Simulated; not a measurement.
# What PBE and CCSD(T) cost for C2H6N2Si

C2H6N2Si (SMILES NC1=C[SiH]1N) has 11 atoms, and is taken here as neutral and with spin multiplicity 1. A run at the CCSD(T)/def2-TZVPP level (250 basis functions) finished in 2.4 min, on 4 threads of an Arm Neoverse V1.

Neighbour distances include: Si–N 1.70 Å, Si–C 1.77 to 1.81 Å, C–N 1.35 Å, C–C 1.36 Å. Single points, computed with an electronic-structure code. Each one ran with 4 threads of an Arm Neoverse V1.

| Method | Basis | Energy (hartree) | Correlation energy (hartree) | HOMO–LUMO gap (eV) | Dipole (D) | Wall time | Notes |
| --- | --- | --- | --- | --- | --- | --- | --- |
| PBE-D4 | def2-TZVPP (250 functions) | −478.50702 | – | 5.16 | 1.88 | 2.5 s | also forces |
| r²SCAN-D4 | def2-TZVPP (250 functions) | −478.75154 | – | 5.65 | 1.87 | 5.0 s | also forces |
| PBE0-D4 | def2-TZVPP (250 functions) | −478.54687 | – | 7.23 | – | 3.2 s |  |
| ωB97M-V | def2-TZVPP (250 functions) | −478.78687 | – | 10.92 | 1.75 | 12 s | also forces |
| ωB97X-V | def2-TZVPP (250 functions) | −478.77712 | – | 11.47 | – | 8.0 s |  |
| B2PLYP | def2-TZVPP (250 functions) | −478.60453 | – | – | – | 6.0 s | 9 frozen orbitals |
| MP2 | def2-QZVPP (478 functions) | −478.05358 | −0.91334 | – | – | 34 s | 9 frozen orbitals |
| CCSD(T) | def2-TZVPP (250 functions) | −478.04681 | −0.92476 | – | – | 2.4 min | 9 frozen orbitals |

With matching settings and hardware, r²SCAN-D4/def2-TZVPP took about 2.0 times as long as PBE-D4/def2-TZVPP, and ωB97M-V/def2-TZVPP about 4.9 times. No ratio to PBE-D4/def2-TZVPP is drawn for the other higher levels, since the runs differ in settings.

The CCSD(T)/def2-TZVPP run was launched with `dft run in.yaml --threads 4 --pin off --events-out ev --progress --plain --max-ram 10444MiB`.

Times are wall-clock times, each measured once on a shared host, where other jobs can slow it. The times of the program are those of a development build of December 2026. Unless noted, its times include a search for a lower state from other starts. The results hold for the settings shown, and need not be converged.
